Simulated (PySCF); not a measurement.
# How long does PBE0 take for RaNH3?

RaNH3 has 5 atoms, and is taken here with a charge of +2 and with spin multiplicity 1. A run at the PBE0 level (69 basis functions) finished in 1.6 s in PySCF, on 2 threads of an Arm Neoverse V1, building on an earlier run. Every run below took under ten seconds.

Neighbour distances: Ra–N 2.86 Å, N–H 1.04 Å. Single points with forces, run with PySCF 2.14.0. Settings: Ra CRENBL with ECP78, N def2-SVP, H def2-SVP (69 functions); density fitting; started from an earlier run. Hardware for each run: 2 threads of an Arm Neoverse V1.

| Method | Energy (hartree) | HOMO–LUMO gap (eV) | Wall time |
| --- | --- | --- | --- |
| BP86 | −80.13112 | 5.95 | 1.6 s |
| r²SCAN | −80.06847 | 7.02 | 2.4 s |
| PBE0 | −80.02657 | 7.99 | 1.6 s |
| ωB97X | −80.07525 | 12.38 | 1.9 s |

No ratio to BP86 is drawn for r²SCAN, PBE0 or ωB97X, because of a start from an earlier run.

The PBE0 run was launched with `OMP_NUM_THREADS=2 python run.py`.

Times are wall-clock times, each measured once on a shared host, where other jobs can slow it. The results hold for the settings shown, and need not be converged.
